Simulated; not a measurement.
# Timings for CH7AlSiTe: HF and r²SCAN

CH7AlSiTe has 11 atoms, and is taken here as neutral and with spin multiplicity 1. A run at the r²SCAN-D4/def2-SVP level (111 basis functions) took 1.9 s, on 2 threads of an Arm Neoverse V2. Every run below took under ten seconds.

Neighbour distances include: Si–Te 2.38 Å, Al–Te 2.77 Å, Al–Si 2.89 Å, Al–C 1.98 Å. Single points, run with an electronic-structure code. Each one ran with 2 threads of an Arm Neoverse V2.

| Method | Basis | Energy (hartree) | Wall time | Notes |
| --- | --- | --- | --- | --- |
| r²SCAN-D4 | def2-SVP (111 functions) | −842.07437 | 1.9 s | no search from other starts; core potential |
| HF | STO-3G (57 functions) | −7113.21134 | 0.40 s |  |

No ratio is drawn from the two times, since the runs differ in settings.

The r²SCAN-D4/def2-SVP run was launched with `dft run input.yaml --threads 2 --pin off --max-ram 4350MiB --events-out events.jsonl --progress --plain --runs-dir runs`.

Times are wall-clock times, each measured once on a host shared with other jobs, which makes it rough. The times of the program are those of a development build of December 2026. Unless noted, its times include a search for a lower state from other starts. The results hold for the settings shown, and need not be converged.
